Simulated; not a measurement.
# Timings for CH5BCl2Si: HF and r²SCAN

CH5BCl2Si (SMILES B[Si](C)(Cl)Cl) has 10 atoms, and is taken here as neutral and with spin multiplicity 1. A run at the r²SCAN-D4/def2-SVP level (107 basis functions) finished in 1.1 s, on 2 threads of an Intel Xeon 6975P-C (Granite Rapids).

Neighbour distances include: Si–Cl 2.06 Å, Si–C 1.91 Å, B–Si 1.96 Å, C–H 1.09 Å. Single points, computed with an electronic-structure code. Each run used 2 threads of an Intel Xeon 6975P-C (Granite Rapids).
- r²SCAN-D4 (def2-SVP, 107 functions; no search from other starts): 1.1 s; energy −1275.37569 hartree, HOMO–LUMO gap 3.60 eV
- HF (STO-3G, 42 functions): 0.14 s; energy −1259.56670 hartree

No ratio is drawn from the two times, since the runs differ in settings.

The r²SCAN-D4/def2-SVP run was launched with `dft run input.yaml --threads 2 --pin off --max-ram 4350MiB --events-out events.jsonl --progress --plain --runs-dir runs`.

Each time is the wall time of a single run on a host shared with other jobs, which makes it rough. The times of the program are those of a development build of December 2026. Unless noted, its times include a search for a lower state from other starts. Results belong to these settings; their convergence is not shown here.
